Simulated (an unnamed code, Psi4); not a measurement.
# C2H6FSc at 13 levels of theory: results, times and hardware

C2H6FSc (SMILES [CH3][Sc]([CH3])[F]) has 10 atoms, and is taken here as neutral and with spin multiplicity 1. A run at the CCSD(T)/def2-TZVPP level (241 basis functions) took 1.8 min in the unnamed code, on 4 threads of an Arm Neoverse V2.

Neighbour distances: Sc–F 1.85 Å, Sc–C 2.18 Å, C–H 1.10 Å. Single points, run with the unnamed code. Each one ran with 4 threads of an Arm Neoverse V2.

| Method | Basis | Energy (hartree) | Correlation energy (hartree) | HOMO–LUMO gap (eV) | Dipole (D) | Wall time | Notes |
| --- | --- | --- | --- | --- | --- | --- | --- |
| LDA | def2-TZVPP (241 functions) | −937.16686 | – | 2.51 | – | 1.1 s |  |
| BLYP-D4 | def2-TZVPP (241 functions) | −940.49442 | – | 2.41 | – | 1.9 s |  |
| B97M-V | def2-TZVPP (241 functions) | −940.28989 | – | 3.07 | – | 8.0 s |  |
| r²SCAN-D4 | def2-TZVPP (241 functions) | −940.39511 | – | 3.21 | 0.88 | 3.7 s | also forces |
| CAM-B3LYP-D4 | def2-TZVPP (241 functions) | −940.48160 | – | 7.11 | – | 2.8 s |  |
| HSE06-D4 | def2-TZVPP (241 functions) | −940.11530 | – | 4.11 | – | 2.5 s |  |
| PBE0-D4 | def2-TZVPP (241 functions) | −940.13346 | – | 4.89 | – | 2.2 s |  |
| B2PLYP | def2-TZVPP (241 functions) | −940.22544 | – | – | – | 4.2 s | 8 frozen orbitals |
| MP2 | def2-QZVPP (444 functions) | −939.61049 | −1.00510 | – | – | 12 s | 8 frozen orbitals |
| RPA@PBE | def2-TZVPP (241 functions) | −939.99182 | −1.48439 | – | – | 4.6 s | 8 frozen orbitals |
| CCSD(T) | def2-TZVPP (241 functions) | −939.57340 | −0.99035 | – | – | 1.8 min | 8 frozen orbitals |

On like hardware and at like settings, B2PLYP/def2-TZVPP took about 3.8 times as long as LDA/def2-TZVPP, RPA@PBE/def2-TZVPP about 4.1 times and CCSD(T)/def2-TZVPP about 98 times. No ratio to LDA/def2-TZVPP is drawn for r²SCAN-D4/def2-TZVPP or MP2/def2-QZVPP, since the runs differ in settings.

Neighbour distances: Sc–F 1.85 Å, Sc–C 2.18 Å, C–H 1.10 Å. Single points, computed with Psi4 1.11. Settings: density fitting. Each one ran with 2 threads of an Intel Xeon Platinum 8259CL (Cascade Lake).

| Method | Basis | Energy (hartree) | Correlation energy (hartree) | HOMO–LUMO gap (eV) | Dipole (D) | Notes |
| --- | --- | --- | --- | --- | --- | --- |
| PBE-D4 | def2-TZVPP (241 functions) | −940.09132 | – | 2.58 | 0.82 |  |
| r²SCAN-D4 | def2-TZVPP (241 functions) | −940.39502 | – | 3.21 | 0.86 |  |
| B3LYP-D4 | def2-TZVPP (241 functions) | −940.55584 | – | 4.24 | 0.89 |  |
| MP2 | def2-QZVPP (444 functions) | −939.61025 | −1.00488 | – | – | 8 frozen orbitals; density fitting for correlation |
| CCSD(T) | def2-TZVPP (241 functions) | −939.57386 | −0.99082 | – | – | 8 frozen orbitals; density fitting for correlation |

No ratio to PBE-D4/def2-TZVPP is drawn for the higher levels, since the runs differ in settings.

The CCSD(T)/def2-TZVPP (unnamed code) run was launched with `dft run in.yaml --threads 4 --pin off --events-out ev --progress --plain --max-ram 10444MiB`.

Each time is the wall time of a single run on a shared host, where other jobs can slow it. The times of the unnamed code are those of a development build of December 2026. Unless noted, its times include a search for a lower state from other starts. The results hold for the settings shown, and need not be converged.
